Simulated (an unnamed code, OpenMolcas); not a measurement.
Timings for GeH2ClF: PBE, CCSD(T) and more

GeH2ClF has 5 atoms, and is taken here with a charge of +1 and with spin multiplicity 2. A run at the CCSD(T)/aug-cc-pVDZ level (104 basis functions) needed 4.0 min in the unnamed code, on 1 thread of an Arm Neoverse V1.

Neighbour distances: Ge–Cl 2.13 Å, Ge–F 1.73 Å, Ge–H 1.53 Å. Single points, computed with the unnamed code. Settings: aug-cc-pVDZ (104 functions); unrestricted. Each one ran with 1 thread of an Arm Neoverse V1.

Method   Energy (hartree)  Correlation energy (hartree)  Wall time  Notes
PBE      −2637.29209       –                             28 s
revPBE   −2637.61495       –                             28 s
r²SCAN   −2637.80420       –                             63 s
HF       −2635.12921       –                             22 s
B3LYP    −2637.94238       –                             32 s
PBE0     −2637.37170       –                             33 s
ωB97M-V  −2637.70706       –                             4.9 min
B2PLYP   −2637.25936       –                             62 s       15 frozen orbitals
MP2      −2635.57205       −0.44284                      37 s       15 frozen orbitals
CCSD(T)  −2635.62123       −0.49202                      4.0 min    15 frozen orbitals

No ratio to PBE is drawn for the higher levels, because of different settings or searches for a lower state. MP2 gives 90 % of the correlation energy of CCSD(T).

The geometry is the same as above. Single points, computed with OpenMolcas 26.06. Settings: aug-cc-pVDZ (104 functions); unrestricted. Each one ran with 1 thread of an AMD EPYC 7R43 (Zen 3).

Method  Energy (hartree)
PBE     −2637.29208
r²SCAN  −2637.80411
HF      −2635.12921
PBE0    −2637.37169

The CCSD(T) run was launched with:
    dft run molecule.yaml --threads 1 --pin off --max-ram 3480MiB --events-out events.jsonl --progress --plain --runs-dir runs

Each time is the wall time of a single run on a shared host, where other jobs can slow it. The unnamed code was a development build of December 2026, and later builds may differ in speed. Unless noted, its times include a search for a lower state from other starts. The results hold for the settings shown, and need not be converged.
